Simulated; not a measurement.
# How long does CCSD(T) take for LiAlBH3O2?

LiAlBH3O2 has 8 atoms, and is taken here as neutral and with spin multiplicity 1. A run at the CCSD(T)/def2-TZVP level (162 basis functions) needed 34 s, on 2 threads of an Arm Neoverse V1. Every run below took under a minute.

Neighbour distances include: Al–O 1.67 to 1.81 Å, Li–Al 2.40 Å, B–O 1.33 Å, Li–O 2.02 Å. Single points, computed with an electronic-structure code. Each run used 2 threads of an Arm Neoverse V1.

| Method | Basis | Energy (hartree) | Wall time | Notes |
| --- | --- | --- | --- | --- |
| r²SCAN-D4 | def2-SVP (84 functions) | −426.83013 | 1.6 s | no search from other starts |
| HF | STO-3G (32 functions) | −420.26489 | 0.15 s |  |

No cost ratio is given, since the runs differ in settings.

Another geometry was used too. Neighbour distances include: Al–O 1.72 to 1.96 Å, Li–Al 2.52 Å, B–O 1.35 Å, Li–O 1.80 Å. Single point, computed with an electronic-structure code. Settings: def2-TZVP (162 functions). CCSD(T) (8 frozen orbitals) took 34 s on 2 threads of an Arm Neoverse V1. Result: energy −426.49557 hartree, correlation energy −0.73902 hartree.

The CCSD(T)/def2-TZVP run was launched with `dft run input.yaml --threads 2 --pin off --max-ram 4350MiB --events-out events.jsonl --progress --plain --runs-dir runs`.

Times are wall-clock times, each measured once on a host shared with other jobs, which makes it rough. The times of the program are those of a development build of December 2026. Unless noted, its times include a search for a lower state from other starts. The results hold for the settings shown, and need not be converged.
